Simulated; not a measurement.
# How long does HSE06 take for MgZn15Te16?

The system is a periodic cell of composition MgZn15Te16. A run at the HSE06 level (64 atoms, 1×1×1 k mesh) needed 61 s, on one NVIDIA GB300 GPU and 8 threads of an Arm Neoverse V2.

Cell: 64 atoms, edges of 12.178 Å, angles of 90°, 28.22 Å³ per atom. Single point with forces, populations and analysis of states, computed with an electronic-structure code. Settings: plane waves to 420 eV with PAW; a 1×1×1 k mesh; no spin polarisation. HSE06 took 61 s on one NVIDIA GB300 GPU and 8 threads of an Arm Neoverse V2. Result: gap 2.39 eV, largest force 0.189 eV/Å.

Starting cell: 64 atoms, space group P1, edges of 12.177 Å, angles of 90°, 28.21 Å³ per atom. Relaxation of the atoms and part of the cell, computed with an electronic-structure code. Further output: populations. Settings: plane waves to 420 eV with PAW; a 1×1×1 shifted k mesh; no spin polarisation; symmetry off. PBEsol took 12 s on one NVIDIA GB300 GPU and 8 threads of an Arm Neoverse V2. Result: relaxed volume 28.22 Å³/atom, gap 2.03 eV.

The HSE06 run was launched with `dft run in.yaml --threads 8 --pin off --max-ram 118750MiB --runs-dir r --events-out ev --progress --plain --backend cuda --devices 0,`.

Each time is the wall time of a single run on a host shared with other jobs, which makes it rough. Other jobs may have used the GPU too. The program was a development build of December 2026, and later builds may differ in speed. Gaps are read on the k mesh, which can miss the band edges. Results belong to these settings; their convergence is not shown here.
